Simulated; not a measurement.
# What r²SCAN and PBE0 cost for AlBN2

AlBN2 has 4 atoms, and is taken here as neutral and with spin multiplicity 1. A run at the PBE0/def2-TZVPD level (154 basis functions) needed 22 s, on 1 thread of an Intel Xeon at 2.5 GHz (Skylake/Cascade Lake).

Neighbour distances: Al–N 1.72 Å, B–N 1.29 to 1.34 Å. Single points, computed with an electronic-structure code. Each run used 1 thread of an Intel Xeon at 2.5 GHz (Skylake/Cascade Lake).
- r²SCAN-D4 (def2-SVP, 60 functions; no search from other starts): 5.1 s; energy −376.37896 hartree
- HF (STO-3G, 24 functions): 2.6 s; energy −370.73440 hartree

No ratio is drawn from the two times, since the runs differ in settings. A busy host probably lengthened the run of HF/STO-3G.

Another geometry was used too. Neighbour distances: Al–N 1.84 Å, B–N 1.28 to 1.40 Å. Single point, run with an electronic-structure code. Settings: def2-TZVPD (154 functions). PBE0 took 22 s on 1 thread of an Intel Xeon at 2.5 GHz (Skylake/Cascade Lake). Result: energy −376.43777 hartree.

The PBE0/def2-TZVPD run was launched with `dft run input.yaml --threads 1 --pin off --max-ram 2610MiB --events-out events.jsonl --progress --plain --runs-dir runs`.

Times are wall-clock times, each measured once on a host shared with other jobs, which makes it rough. The program was a development build of December 2026, and later builds may differ in speed. Unless noted, its times include a search for a lower state from other starts. The results hold for the settings shown, and need not be converged.
